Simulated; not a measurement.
Timings for CH3ClOSSi: LDA, CCSD(T) and more

CH3ClOSSi (SMILES S[SiH]1OC1Cl) has 8 atoms, and is taken here as neutral and with spin multiplicity 1. A run at the CCSD(T)/def2-TZVPP level (230 basis functions) finished in 90 s, on 4 threads of an Arm Neoverse V2. Every run below took under five minutes.

Neighbour distances include: Si–S 2.11 Å, C–Cl 1.76 Å, Si–O 1.66 Å, Si–C 1.81 Å. Single points, run with an electronic-structure code. Each one ran with 4 threads of an Arm Neoverse V2.

Method      Basis                       Energy (hartree)  Correlation energy (hartree)  HOMO–LUMO gap (eV)  Dipole (D)  Wall time  Notes
LDA         def2-TZVPP (230 functions)  −1258.21791       –                             4.56                –           1.1 s
revPBE-D4   def2-TZVPP (230 functions)  −1262.89410       –                             4.64                –           1.8 s
B97M-V      def2-TZVPP (230 functions)  −1262.80533       –                             5.11                –           9.0 s
r²SCAN-D4   def2-TZVPP (230 functions)  −1262.98308       –                             5.09                2.95        4.4 s      also forces
HSE06-D4    def2-TZVPP (230 functions)  −1262.56353       –                             5.93                –           3.0 s
PBE0-D4     def2-TZVPP (230 functions)  −1262.59074       –                             6.70                –           2.9 s
r²SCANh-D4  def2-TZVPP (230 functions)  −1262.97015       –                             5.85                –           5.0 s
B2PLYP      def2-TZVPP (230 functions)  −1262.66053       –                             –                   –           4.6 s      17 frozen orbitals
MP2         def2-QZVPP (414 functions)  −1261.52453       −0.95367                      –                   –           15 s       17 frozen orbitals
RPA@PBE     def2-TZVPP (230 functions)  −1261.89736       −1.43408                      –                   –           4.0 s      17 frozen orbitals
CCSD(T)     def2-TZVPP (230 functions)  −1261.49869       −0.96646                      –                   –           90 s       17 frozen orbitals

With matching settings and hardware, B2PLYP/def2-TZVPP took about 4.0 times as long as LDA/def2-TZVPP, RPA@PBE/def2-TZVPP about 3.4 times and CCSD(T)/def2-TZVPP about 78 times. No ratio to LDA/def2-TZVPP is drawn for r²SCAN-D4/def2-TZVPP or MP2/def2-QZVPP, since the runs differ in settings.

The CCSD(T)/def2-TZVPP run was launched with:
    dft run in.yaml --threads 4 --pin off --events-out ev --progress --plain --max-ram 10444MiB

Times are wall-clock times, each measured once on a shared host, where other jobs can slow it. The program was a development build of December 2026, and later builds may differ in speed. Unless noted, its times include a search for a lower state from other starts. The results hold for the settings shown, and need not be converged.
